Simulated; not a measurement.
# Zr2Pd2Te3: results and run times by method

The system is a crystal of composition Zr2Pd2Te3. A run at the r²SCAN level (7 atoms, 6×6×6 k mesh) took 55 s, on 1 thread of an Intel Xeon at 2.7 GHz. Every run below took under a minute.

Cell: 7 atoms, space group P4/mmm, edges of 5.497, 5.497 and 5.662 Å, angles of 90°, 24.44 Å³ per atom. Single points with forces and stress, run with an electronic-structure code. Settings: no spin polarisation. Each run used 1 thread of an Intel Xeon at 2.7 GHz.
- PBE (plane waves to 420 eV with PAW; 4×4×4 mesh): 14 s; no gap, pressure 0.0 GPa, largest force 0.056 eV/Å
- r²SCAN (plane waves to 500 eV with PAW; 6×6×6 mesh): 55 s; no gap, pressure −0.5 GPa, largest force 0.082 eV/Å

No cost ratio is given, since the runs differ in settings.

The r²SCAN run was launched with `dft run input.yaml --threads 1 --pin off --max-ram 2560MiB --backend cpu --events-out ev --progress --plain --runs-dir out`.

Times are wall-clock times, each measured once on a host shared with other jobs, which makes it rough. The times of the program are those of a development build of December 2026. The results hold for the settings shown, and need not be converged.
